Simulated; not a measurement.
# The cost of calculations on BGe2H4F

BGe2H4F has 8 atoms, and is taken here as neutral and with spin multiplicity 1. A run at the r²SCAN-D4/def2-SVP level (112 basis functions) needed 1.1 s, on 2 threads of an Intel Xeon 6975P-C (Granite Rapids).

Neighbour distances include: Ge–Ge 2.42 Å, Ge–F 2.20 Å, B–Ge 2.12 Å, B–F 1.47 Å. Single points, computed with an electronic-structure code. Each one ran with 2 threads of an Intel Xeon 6975P-C (Granite Rapids).

| Method | Basis | Energy (hartree) | HOMO–LUMO gap (eV) | Wall time | Notes |
| --- | --- | --- | --- | --- | --- |
| r²SCAN-D4 | def2-SVP (112 functions) | −4280.38241 | 2.67 | 1.1 s | no search from other starts |
| HF | STO-3G (50 functions) | −4228.13070 | – | 0.20 s |  |

No cost ratio is given, since the runs differ in settings.

The r²SCAN-D4/def2-SVP run was launched with `dft run input.yaml --threads 2 --pin off --max-ram 4350MiB --events-out events.jsonl --progress --plain --runs-dir runs`.

Times are wall-clock times, each measured once on a host shared with other jobs, which makes it rough. The times of the program are those of a development build of December 2026. Unless noted, its times include a search for a lower state from other starts. Results belong to these settings; their convergence is not shown here.
